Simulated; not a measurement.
# NiH3 at 2 levels of theory: results, times and hardware

The system is a crystal of composition NiH3. A relaxation of cell and atoms at the r²SCAN level (8 atoms, 12×12×16 k mesh) took 16 min, on 1 thread of an Arm Neoverse N1.

Starting cell: 8 atoms, space group P6_3/mmc, edges of 5.108, 5.108 and 2.340 Å, angles of 90°, 90° and 120°, 6.61 Å³ per atom. Relaxations of cell and atoms, run with an electronic-structure code. Settings: no spin polarisation.

| Method | Basis | k mesh | Relaxed volume (Å³/atom) | Gap (eV) | Wall time | Hardware |
| --- | --- | --- | --- | --- | --- | --- |
| PBE | PAW, 420 eV | 6×6×8 | 10.36 | none | 30 s | 1 thread, Intel Xeon 6975P-C (Granite Rapids) |
| r²SCAN | PAW, 500 eV | 12×12×16 | 9.29 | none | 16 min | 1 thread, Arm Neoverse N1 |

No cost ratio is given, since the runs differ in hardware and settings.

The r²SCAN run was launched with `dft run input.yaml --threads 1 --pin off --max-ram 3072MiB --backend cpu --events-out ev --progress --plain --runs-dir out`.

Times are wall-clock times, each measured once on a shared host, where other jobs can slow it. The times of the program are those of a development build of December 2026. The results hold for the settings shown, and need not be converged.
